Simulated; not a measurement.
# How long does RPA@PBE take for CoO2?

CoO2 has 3 atoms, and is taken here with a charge of −1 and with spin multiplicity 1. A run at the RPA@PBE/def2-TZVPD level (128 basis functions) took 8.5 s, on 4 threads of an Arm Neoverse N1, building on an earlier run. Every run below took under a minute.

Neighbour distances: Co–O 1.60 Å. Single points, run with an electronic-structure code. Each one ran with 4 threads of an Arm Neoverse N1.

| Method | Basis | Energy (hartree) | Correlation energy (hartree) | HOMO–LUMO gap (eV) | Wall time | Notes |
| --- | --- | --- | --- | --- | --- | --- |
| PBE-D4 | aug-cc-pVDZ (105 functions) | −1532.95252 | – | – | 9.5 s | also forces |
| r²SCAN-D4 | def2-TZVPD (128 functions) | −1533.22765 | – | 1.26 | 2.6 s | no search from other starts; started from an earlier run |
| HF | 6-31G (45 functions) | −1530.64399 | – | 12.48 | 0.35 s | no search from other starts |
| B3LYP-D4 | def2-TZVPD (128 functions) | −1533.33646 | – | 3.31 | 1.7 s | no search from other starts; started from an earlier run |
| LC-ωPBE | def2-TZVPD (128 functions) | −1532.98680 | – | 8.93 | 3.5 s | no search from other starts; started from an earlier run |
| ωB97M-V | def2-TZVPD (128 functions) | −1533.15069 | – | 8.73 | 16 s | no search from other starts; started from an earlier run |
| B2PLYP | def2-TZVPD (128 functions) | −1533.02689 | – | – | 4.1 s | 7 frozen orbitals; no search from other starts; started from an earlier run |
| MP2 | def2-TZVPD (128 functions) | −1532.15378 | −1.19436 | – | 10 s | 7 frozen orbitals; no search from other starts; started from an earlier run |
| RPA@PBE | def2-TZVPD (128 functions) | −1532.55432 | −1.76628 | – | 8.5 s | 7 frozen orbitals; no search from other starts; started from an earlier run |

No ratio to PBE-D4/aug-cc-pVDZ is drawn for the higher levels, since the runs differ in settings. The highest filled level lies above zero in at least one run, where the extra charge is then held only by the finite basis.

The RPA@PBE/def2-TZVPD run was launched with `dft run in.yaml --threads 4 --pin off --events-out ev --progress --plain --max-ram 3916MiB`.

Each time is the wall time of a single run on a shared host, where other jobs can slow it. The times of the program are those of a development build of December 2026. Unless noted, its times include a search for a lower state from other starts. The results hold for the settings shown, and need not be converged.
